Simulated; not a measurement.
# The cost of calculations on CH6GeS

CH6GeS (SMILES [CH3][GeH-][SH2+]) has 9 atoms, and is taken here as neutral and with spin multiplicity 1. A run at the CCSD(T)/def2-TZVP level (152 basis functions) needed 32 s, on 2 threads of an Arm Neoverse V1. Every run below took under a minute.

Neighbour distances include: Ge–S 2.65 Å, Ge–C 2.03 Å, Ge–H 1.64 Å, S–H 1.33 Å. Single points, computed with an electronic-structure code. Hardware for each run: 2 threads of an Arm Neoverse V1.
- r²SCAN-D4 (def2-SVP, 94 functions; no search from other starts): 1.7 s; energy −2516.39700 hartree
- HF (STO-3G, 38 functions): 0.16 s; energy −2485.75460 hartree

No cost ratio is given, since the runs differ in settings.

Neighbour distances at the start include: Ge–S 2.20 Å, Ge–C 1.88 Å, Ge–H 1.57 Å, S–H 1.38 to 1.42 Å. Geometry optimisation, run with an electronic-structure code. Settings: def2-SVP (94 functions). B3LYP took 33 s on 2 threads of an AMD EPYC 9R14 (Zen 4). Result: energy −2516.52775 hartree, dipole 3.13 D.

Another geometry was used too. Neighbour distances include: Ge–S 2.63 Å, Ge–C 2.01 Å, Ge–H 1.60 Å, S–H 1.35 Å. Single point, run with an electronic-structure code. Settings: def2-TZVP (152 functions). CCSD(T) (15 frozen orbitals) took 32 s on 2 threads of an Arm Neoverse V1. Result: energy −2514.91918 hartree, correlation energy −0.67345 hartree.

The CCSD(T)/def2-TZVP run was launched with `dft run input.yaml --threads 2 --pin off --max-ram 4350MiB --events-out events.jsonl --progress --plain --runs-dir runs`.

Times are wall-clock times, each measured once on a host shared with other jobs, which makes it rough. The times of the program are those of a development build of December 2026. Unless noted, its times include a search for a lower state from other starts. Results belong to these settings; their convergence is not shown here.
